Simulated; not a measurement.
# PdSbS: results and run times by method

The system is a crystal of composition PdSbS. A run at the r²SCAN level (12 atoms, 4×4×4 k mesh) needed 42 s, on 2 threads of an Arm Neoverse N1.

Cell: 12 atoms, space group P2_13, edges of 6.275 Å, angles of 90°, 20.59 Å³ per atom. Single points with forces and stress, computed with an electronic-structure code. Settings: a 4×4×4 k mesh; no spin polarisation.

| Method | Basis | Gap (eV) | Pressure (GPa) | Largest force (eV/Å) | Wall time | Hardware |
| --- | --- | --- | --- | --- | --- | --- |
| PBE | PAW, 420 eV | none | 0.0 | 0.135 | 20 s | 1 thread, Arm Neoverse V2 |
| r²SCAN | PAW, 500 eV | none | −1.8 | 0.155 | 42 s | 2 threads, Arm Neoverse N1 |

No cost ratio is given, since the runs differ in hardware and settings.

The r²SCAN run was launched with `dft run input.yaml --threads 2 --pin off --max-ram 4096MiB --backend cpu --events-out ev --progress --plain --runs-dir out`.

Each time is the wall time of a single run on a host shared with other jobs, which makes it rough. The times of the program are those of a development build of December 2026. Results belong to these settings; their convergence is not shown here.
